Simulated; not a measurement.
# What PBE and CCSD(T) cost for AlSiH3Cl2

AlSiH3Cl2 has 7 atoms, and is taken here with a charge of +1 and with spin multiplicity 2. A run at the CCSD(T)/def2-SVP level (87 basis functions) took 48 s, on 1 thread of an Arm Neoverse V2.

Neighbour distances: Al–Cl 2.09 Å, Al–Si 2.43 Å, Si–H 1.49 Å. Single points, run with an electronic-structure code. Settings: def2-SVP (87 functions); unrestricted. Hardware for each run: 1 thread of an Arm Neoverse V2.

| Method | Energy (hartree) | Correlation energy (hartree) | Wall time | Notes |
| --- | --- | --- | --- | --- |
| PBE | −1452.76470 | – | 19 s |  |
| revPBE | −1453.15271 | – | 20 s |  |
| r²SCAN | −1453.32340 | – | 53 s |  |
| HF | −1450.92369 | – | 4.5 s |  |
| B3LYP | −1453.49953 | – | 23 s |  |
| PBE0 | −1452.88721 | – | 25 s |  |
| ωB97M-V | −1453.33489 | – | 3.4 min |  |
| B2PLYP | −1452.88180 | – | 22 s | 20 frozen orbitals |
| MP2 | −1451.33105 | −0.40736 | 7.8 s | 20 frozen orbitals |
| CCSD(T) | −1451.39683 | −0.47314 | 48 s | 20 frozen orbitals |

No ratio to PBE is drawn for the higher levels, because of different settings or searches for a lower state. MP2 gives 86 % of the correlation energy of CCSD(T).

The CCSD(T) run was launched with `dft run in.yaml --threads 1 --pin off --max-ram 2610MiB --events-out events.jsonl --progress --plain --runs-dir runs`.

Each time is the wall time of a single run on a host shared with other jobs, which makes it rough. The times of the program are those of a development build of December 2026. Unless noted, its times include a search for a lower state from other starts. Results belong to these settings; their convergence is not shown here.
